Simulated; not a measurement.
# The cost of calculations on C2H6GaNO3

C2H6GaNO3 (SMILES C=C=[NH+][Ga-]([OH])([OH])[OH]) has 13 atoms, and is taken here as neutral and with spin multiplicity 1. A run at the r²SCAN-D4/def2-SVP level (146 basis functions) took 1.9 s, on 2 threads of an Intel Xeon 6975P-C (Granite Rapids). Every run below took under ten seconds.

Neighbour distances include: Ga–O 1.75 to 1.77 Å, Ga–N 2.13 Å, C–N 1.22 Å, C–C 1.29 Å. Single points, computed with an electronic-structure code. Hardware for each run: 2 threads of an Intel Xeon 6975P-C (Granite Rapids).

| Method | Basis | Energy (hartree) | HOMO–LUMO gap (eV) | Wall time | Notes |
| --- | --- | --- | --- | --- | --- |
| r²SCAN-D4 | def2-SVP (146 functions) | −2284.42883 | 4.05 | 1.9 s | no search from other starts |
| HF | STO-3G (54 functions) | −2254.38759 | – | 0.34 s |  |

No ratio is drawn from the two times, since the runs differ in settings.

The r²SCAN-D4/def2-SVP run was launched with `dft run input.yaml --threads 2 --pin off --max-ram 6090MiB --events-out events.jsonl --progress --plain --runs-dir runs`.

Times are wall-clock times, each measured once on a host shared with other jobs, which makes it rough. The times of the program are those of a development build of December 2026. Unless noted, its times include a search for a lower state from other starts. Results belong to these settings; their convergence is not shown here.
